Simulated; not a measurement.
# TaH4O4F: results and run times by method

TaH4O4F (SMILES [OH][Ta]([OH])([OH])([OH])[F]) has 10 atoms, and is taken here as neutral and with spin multiplicity 1. A run at the CCSD(T)/def2-TZVPP level (267 basis functions) needed 11 min, on 4 threads of an Arm Neoverse V2.

Neighbour distances: Ta–F 1.90 Å, Ta–O 1.90 to 1.93 Å, O–H 0.96 Å. Single points, run with an electronic-structure code. Settings: core potential. Each run used 4 threads of an Arm Neoverse V2.

| Method | Basis | Energy (hartree) | Correlation energy (hartree) | HOMO–LUMO gap (eV) | Dipole (D) | Wall time | Notes |
| --- | --- | --- | --- | --- | --- | --- | --- |
| LDA | def2-TZVPP (267 functions) | −457.77769 | – | 5.35 | – | 2.2 s |  |
| revPBE-D4 | def2-TZVPP (267 functions) | −460.60343 | – | 5.39 | – | 2.9 s |  |
| B97M-V | def2-TZVPP (267 functions) | −460.53729 | – | 6.04 | – | 13 s |  |
| r²SCAN-D4 | def2-TZVPP (267 functions) | −460.51662 | – | 5.95 | 3.25 | 7.0 s | also forces |
| HSE06-D4 | def2-TZVPP (267 functions) | −460.21486 | – | 7.15 | – | 4.5 s |  |
| PBE0-D4 | def2-TZVPP (267 functions) | −460.23357 | – | 7.94 | – | 3.9 s |  |
| r²SCAN0-D4 | def2-TZVPP (267 functions) | −460.39097 | – | 8.36 | – | 7.0 s |  |
| B2PLYP | def2-TZVPP (267 functions) | −460.31116 | – | – | – | 8.0 s | 5 frozen orbitals |
| MP2 | def2-QZVPP (486 functions) | −459.89924 | −1.78319 | – | – | 18 s | 5 frozen orbitals |
| RPA@PBE | def2-TZVPP (267 functions) | −460.40539 | −2.41688 | – | – | 8.5 s | 5 frozen orbitals |
| CCSD(T) | def2-TZVPP (267 functions) | −459.77511 | −1.67847 | – | – | 11 min | 5 frozen orbitals |

At the same numerical settings on the same kind of machine, B2PLYP/def2-TZVPP took about 3.7 times as long as LDA/def2-TZVPP, RPA@PBE/def2-TZVPP about 3.9 times and CCSD(T)/def2-TZVPP about 290 times. No ratio to LDA/def2-TZVPP is drawn for r²SCAN-D4/def2-TZVPP or MP2/def2-QZVPP, since the runs differ in settings.

The CCSD(T)/def2-TZVPP run was launched with `dft run in.yaml --threads 4 --pin off --events-out ev --progress --plain --max-ram 11315MiB`.

Times are wall-clock times, each measured once on a shared host, where other jobs can slow it. The program was a development build of December 2026, and later builds may differ in speed. Unless noted, its times include a search for a lower state from other starts. Results belong to these settings; their convergence is not shown here.
